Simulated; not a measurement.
# Mo32TeS63 at 3 levels of theory: results, times and hardware

The system is a supercell of composition Mo32TeS63 with a charge of −1 per cell. A run at the HSE06 level (96 atoms, 1×1×1 shifted k mesh) finished in 2.5 min, on one NVIDIA H100 GPU and 4 threads of an AMD EPYC 7R13 (Zen 3), building on an earlier run. Every run below took under five minutes.

Cell: 96 atoms, edges of 12.489, 12.489 and 12.083 Å, angles of 90°, 90° and 120°, 17.00 Å³ per atom. Single points with forces, computed with an electronic-structure code. Settings: spin-polarised; total moment held. Hardware for each run: one NVIDIA H100 GPU and 4 threads of an AMD EPYC 7R13 (Zen 3).

| Method | Basis | k mesh | Gap (eV) | Largest force (eV/Å) | Net moment (μB) | Wall time | Notes |
| --- | --- | --- | --- | --- | --- | --- | --- |
| PBE | PAW (an earlier set), 420 eV | 2×2×2 shifted | none | 0.062 | 1.00 | 49 s | started from an earlier run; also populations, field gradients and analysis of states |
| r²SCAN | PAW (an earlier set), 500 eV | 1×1×1 shifted | 0.03 | 0.374 | 1.00 | 14 s |  |
| HSE06 | PAW (an earlier set), 420 eV | 1×1×1 shifted | – | 0.705 | – | 2.5 min | started from an earlier run; also populations, field gradients and analysis of states |

No ratio to PBE is drawn for r²SCAN or HSE06, since the runs differ in settings. At one k point in this cell, the results of HSE06 may be off.

Each time is the wall time of a single run on a shared host, where other jobs can slow it. Other jobs may have used the GPU too. The times of the program are those of a development build of December 2026. With spin, its times can include a search for a lower state. Gaps lie between the cell's highest filled and lowest empty level on the k mesh. Results belong to these settings; their convergence is not shown here.
